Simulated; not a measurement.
# What PBE and CCSD(T) cost for Si2H2OCl2

Si2H2OCl2 has 7 atoms, and is taken here as neutral and with spin multiplicity 1. A run at the CCSD(T)/def2-TZVPP level (227 basis functions) took 12 s, on 8 threads of an Intel Xeon 6975P-C (Granite Rapids). Every run below took under a minute.

Neighbour distances: Si–Cl 2.03 to 2.04 Å, Si–Si 2.35 Å, Si–O 1.51 Å, Si–H 1.48 Å. The geometry need not be a minimum. Single points, computed with an electronic-structure code. Each run used 8 threads of an Intel Xeon 6975P-C (Granite Rapids).

| Method | Basis | Energy (hartree) | Correlation energy (hartree) | HOMO–LUMO gap (eV) | Wall time | Notes |
| --- | --- | --- | --- | --- | --- | --- |
| BLYP-D4 | def2-TZVPP (227 functions) | −1576.00814 | – | – | 0.65 s |  |
| PBE-D4 | def2-TZVPP (227 functions) | −1575.26507 | – | – | 0.65 s |  |
| B97M-V | def2-TZVPP (227 functions) | −1575.59559 | – | – | 1.9 s |  |
| r²SCAN-D4 | def2-TZVPP (227 functions) | −1575.85992 | – | – | 1.1 s |  |
| B3LYP-D4 | def2-TZVPP (227 functions) | −1576.08602 | – | – | 1.1 s |  |
| PBE0-D4 | def2-TZVPP (227 functions) | −1575.38414 | – | 5.91 | 1.1 s |  |
| ωB97M-V | def2-TZVPP (227 functions) | −1575.90034 | – | – | 2.4 s |  |
| B2PLYP | def2-TZVPP (227 functions) | −1575.46050 | – | – | 1.8 s | 21 frozen orbitals |
| MP2 | def2-QZVPP (397 functions) | −1574.04358 | −0.91841 | – | 4.9 s | 21 frozen orbitals |
| RPA@PBE | def2-TZVPP (227 functions) | −1574.38711 | −1.38467 | – | 1.3 s | 21 frozen orbitals |
| CCSD(T) | def2-TZVPP (227 functions) | −1574.00550 | −0.92750 | – | 12 s | 21 frozen orbitals |

With matching settings and hardware, B2PLYP/def2-TZVPP took about as long as B97M-V/def2-TZVPP, RPA@PBE/def2-TZVPP about 0.68 times as long and CCSD(T)/def2-TZVPP about 6.3 times as long. A ratio under one can come from fewer iterations or a quieter host. No ratio to B97M-V/def2-TZVPP is drawn for MP2/def2-QZVPP, since the runs differ in settings.

The CCSD(T)/def2-TZVPP run was launched with `dft run in.yaml --threads 8 --pin off --events-out ev --progress --plain --max-ram 19148MiB`.

Each time is the wall time of a single run on a shared host, where other jobs can slow it. The program was a development build of December 2026, and later builds may differ in speed. Unless noted, its times include a search for a lower state from other starts. The results hold for the settings shown, and need not be converged.
